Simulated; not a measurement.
# Timings for Al2N2H4F4: r²SCAN, CCSD(T) and more

Al2N2H4F4 has 12 atoms, and is taken here as neutral and with spin multiplicity 1. A run at the CCSD(T)/def2-SVP level (140 basis functions) finished in 66 s, on 2 threads of an Arm Neoverse V2. Every run below took under five minutes.

Neighbour distances: Al–Al 2.61 Å, Al–F 1.66 to 1.90 Å, Al–N 1.77 to 1.99 Å, N–H 1.01 to 1.04 Å. Single points, run with an electronic-structure code. Each one ran with 2 threads of an Arm Neoverse V2.
- MP2 (def2-TZVPP, 326 functions; 16 frozen orbitals): 18 s; energy −995.13165 hartree, correlation energy −1.59772 hartree
- CCSD(T) (def2-SVP, 140 functions; 16 frozen orbitals): 66 s; energy −993.98991 hartree, correlation energy −1.27042 hartree

No cost ratio is given, since the runs differ in settings.

Another geometry was used too. Neighbour distances: Al–Al 2.61 Å, Al–F 1.64 to 1.99 Å, Al–N 1.79 to 2.03 Å, N–H 1.01 to 1.02 Å. Single point, computed with an electronic-structure code. Settings: def2-SVP (140 functions); no search from other starts. r²SCAN-D4 took 4.2 s on 2 threads of an Arm Neoverse V2. Result: energy −995.77040 hartree, HOMO–LUMO gap 5.44 eV.

The CCSD(T)/def2-SVP run was launched with `dft run input.yaml --threads 2 --pin off --max-ram 6090MiB --events-out events.jsonl --progress --plain --runs-dir runs`.

Times are wall-clock times, each measured once on a shared host, where other jobs can slow it. The times of the program are those of a development build of December 2026. Unless noted, its times include a search for a lower state from other starts. Results belong to these settings; their convergence is not shown here.
